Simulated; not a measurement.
# C3H4BF at 3 levels of theory: results, times and hardware

C3H4BF (SMILES BC#CCF) has 9 atoms, and is taken here as neutral and with spin multiplicity 1. A run at the CCSD(T)/def2-SVP level (90 basis functions) took 4.8 s, on 2 threads of an Intel Xeon Platinum 8259CL (Cascade Lake). Every run below took under ten seconds.

Neighbour distances include: C–F 1.39 Å, C–C 1.24 to 1.45 Å, B–C 1.50 Å, C–H 1.12 Å. Single points, computed with an electronic-structure code. Each run used 2 threads of an Intel Xeon Platinum 8259CL (Cascade Lake).
- MP2 (def2-TZVPP, 211 functions; 5 frozen orbitals): 4.5 s; energy −240.88030 hartree, correlation energy −0.81034 hartree
- CCSD(T) (def2-SVP, 90 functions; 5 frozen orbitals): 4.8 s; energy −240.49580 hartree, correlation energy −0.70815 hartree

No ratio is drawn from the two times, since the runs differ in settings.

Another geometry was used too. Neighbour distances include: C–F 1.38 Å, C–C 1.21 to 1.44 Å, B–C 1.49 Å, C–H 1.10 Å. Single point, computed with an electronic-structure code. Settings: def2-SVP (90 functions); no search from other starts. r²SCAN-D4 took 1.3 s on 2 threads of an Intel Xeon Platinum 8259CL (Cascade Lake). Result: energy −241.00528 hartree, HOMO–LUMO gap 4.25 eV.

The CCSD(T)/def2-SVP run was launched with `dft run input.yaml --threads 2 --pin off --max-ram 5220MiB --events-out events.jsonl --progress --plain --runs-dir runs`.

Times are wall-clock times, each measured once on a host shared with other jobs, which makes it rough. The times of the program are those of a development build of December 2026. Unless noted, its times include a search for a lower state from other starts. The results hold for the settings shown, and need not be converged.
